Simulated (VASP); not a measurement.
# RbMnS2: results and run times by method

The system is a crystal of composition RbMnS2. A run at the r²SCAN level (8 atoms, 3×3×4 k mesh) took 20 min in VASP, with 1 MPI rank on an AMD EPYC (Zen 5).

Cell: 8 atoms, space group C2/c, edges of 6.971, 6.971 and 5.546 Å, angles of 78.5°, 78.5° and 116.5°, 27.91 Å³ per atom. Single point with forces, stress, populations and fields on a grid, run with VASP 6.6.1. Settings: plane waves to 550 eV with PAW (Mn_pv, Rb_sv, S); a 3×3×4 k mesh; spin-polarised. r²SCAN took 20 min with 1 MPI rank on an AMD EPYC (Zen 5). Result: no gap, pressure −1.0 GPa, largest force 0.955 eV/Å.

The forces show that the atoms are well away from equilibrium. The time of r²SCAN includes a first step with PBE, which took 5.4 min.

Another cell: 8 atoms, space group C2/c, edges of 6.922, 6.922 and 5.467 Å, angles of 78.7°, 78.7° and 116.7°, 27.11 Å³ per atom. Single point with forces and stress, run with VASP 6.6.1. Settings: plane waves to 520 eV with PAW (Mn_pv, Rb_sv, S); a 3×3×4 shifted k mesh; no spin polarisation. RPBE took 6.5 min with 1 MPI rank on an AMD EPYC 7R13 (Zen 3). Result: no gap, pressure −4.2 GPa, largest force 2.303 eV/Å.

The forces show that the atoms are well away from equilibrium.

Each step of the r²SCAN run was launched with `mpirun -np 1 vasp_std > vasp.out`.

Each time is the wall time of a single run on a shared host, where other jobs can slow it. The results hold for the settings shown, and need not be converged.
